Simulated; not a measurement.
# PNH4O: results and run times by method

PNH4O (SMILES N[PH2+][O-]) has 7 atoms, and is taken here as neutral and with spin multiplicity 1. A run at the CCSD(T)/def2-TZVPP level (160 basis functions) needed 50 s, on 2 threads of an AMD EPYC (Zen 3). Every run below took under a minute.

Neighbour distances: P–O 1.48 Å, P–N 1.67 Å, P–H 1.41 Å, N–H 1.01 Å. Single points, computed with an electronic-structure code. Each one ran with 2 threads of an AMD EPYC (Zen 3).

| Method | Basis | Energy (hartree) | Correlation energy (hartree) | HOMO–LUMO gap (eV) | Dipole (D) | Wall time | Notes |
| --- | --- | --- | --- | --- | --- | --- | --- |
| PBE0 | def2-TZVPD (156 functions) | −473.56658 | – | 8.02 | 3.42 | 5.7 s | also forces |
| CCSD(T) | def2-TZVPP (160 functions) | −473.14858 | −0.66006 | – | – | 50 s | 7 frozen orbitals |

No ratio is drawn from the two times, since the runs differ in settings.

Another geometry was used too. Neighbour distances: P–O 1.46 Å, P–N 1.68 Å, P–H 1.38 Å, N–H 1.01 Å. Single point, computed with an electronic-structure code. Settings: def2-SVP (66 functions); no search from other starts. r²SCAN-D4 took 2.3 s on 2 threads of an AMD EPYC (Zen 3). Result: energy −473.43687 hartree.

The CCSD(T)/def2-TZVPP run was launched with `dft run input.yaml --threads 2 --pin off --max-ram 4350MiB --events-out events.jsonl --progress --plain --runs-dir runs`.

Times are wall-clock times, each measured once on a shared host, where other jobs can slow it. The times of the program are those of a development build of December 2026. Unless noted, its times include a search for a lower state from other starts. The results hold for the settings shown, and need not be converged.
